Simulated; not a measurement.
# The cost of calculations on C3H10OSSi

C3H10OSSi (SMILES C[SiH2]OCCS) has 16 atoms, and is taken here as neutral and with spin multiplicity 1. A run at the r²SCAN-D4/def2-SVP level (142 basis functions) finished in 2.3 s, on 4 threads of an Arm Neoverse V1.

Neighbour distances include: C–S 1.82 Å, Si–O 1.63 Å, Si–C 1.90 Å, C–O 1.40 Å. Single points, computed with an electronic-structure code. Each one ran with 4 threads of an Arm Neoverse V1.

| Method | Basis | Energy (hartree) | Wall time | Notes |
| --- | --- | --- | --- | --- |
| r²SCAN-D4 | def2-SVP (142 functions) | −882.74795 | 2.3 s | no search from other starts |
| HF | STO-3G (48 functions) | −870.69142 | 0.18 s |  |

No cost ratio is given, since the runs differ in settings.

The r²SCAN-D4/def2-SVP run was launched with `dft run input.yaml --threads 4 --pin off --max-ram 7830MiB --events-out events.jsonl --progress --plain --runs-dir runs`.

Times are wall-clock times, each measured once on a host shared with other jobs, which makes it rough. The times of the program are those of a development build of December 2026. Unless noted, its times include a search for a lower state from other starts. Results belong to these settings; their convergence is not shown here.
